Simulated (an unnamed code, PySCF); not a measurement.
# C5H13N: results and run times by method

C5H13N (SMILES CNC(C)(C)C) has 19 atoms, and is taken here as neutral and with spin multiplicity 1. An NMR calculation at the B97-2/pcSseg-1 level (167 basis functions) finished in 17 s in PySCF, on 1 thread of an Arm Neoverse V1.

Neighbour distances: C–N 1.44 to 1.46 Å, C–C 1.53 to 1.54 Å, N–H 1.02 Å, C–H 1.10 to 1.11 Å. NMR calculations, computed with PySCF 2.14.0 (with in-house routines). Settings: pcSseg-1 (167 functions); density fitting. Each one ran with 1 thread of an Arm Neoverse V1.
- BLYP: 31 s; mean C shielding 140.0 ppm, mean H shielding 30.06 ppm, HOMO–LUMO gap 5.10 eV
- PBE: 31 s; mean C shielding 145.5 ppm, mean H shielding 29.91 ppm, HOMO–LUMO gap 5.18 eV
- B97-2: 17 s; mean C shielding 150.3 ppm, mean H shielding 30.14 ppm, HOMO–LUMO gap 7.25 eV
- LC-ωPBE: 35 s; mean C shielding 155.9 ppm, mean H shielding 30.14 ppm, HOMO–LUMO gap 12.44 eV
- ωB97X-D: 24 s; mean C shielding 150.7 ppm, mean H shielding 30.17 ppm, HOMO–LUMO gap 11.17 eV

At the same numerical settings on the same kind of machine, ωB97X-D took about 0.76 times as long as PBE. A ratio under one can come from fewer iterations or a quieter host.

Another geometry was used too. Neighbour distances: C–N 1.45 to 1.46 Å, C–C 1.53 to 1.54 Å, N–H 1.02 Å, C–H 1.09 to 1.10 Å. Single point, computed with the unnamed code. Settings: def2-SVP (149 functions); no search from other starts. r²SCAN-D4 result: energy −252.76026 hartree.

The r²SCAN-D4/def2-SVP run was launched with `dft run input.yaml --threads 4 --pin off --max-ram 7830MiB --events-out events.jsonl --progress --plain --runs-dir runs`.

Times are wall-clock times, each measured once on a shared host, where other jobs can slow it. The results hold for the settings shown, and need not be converged.
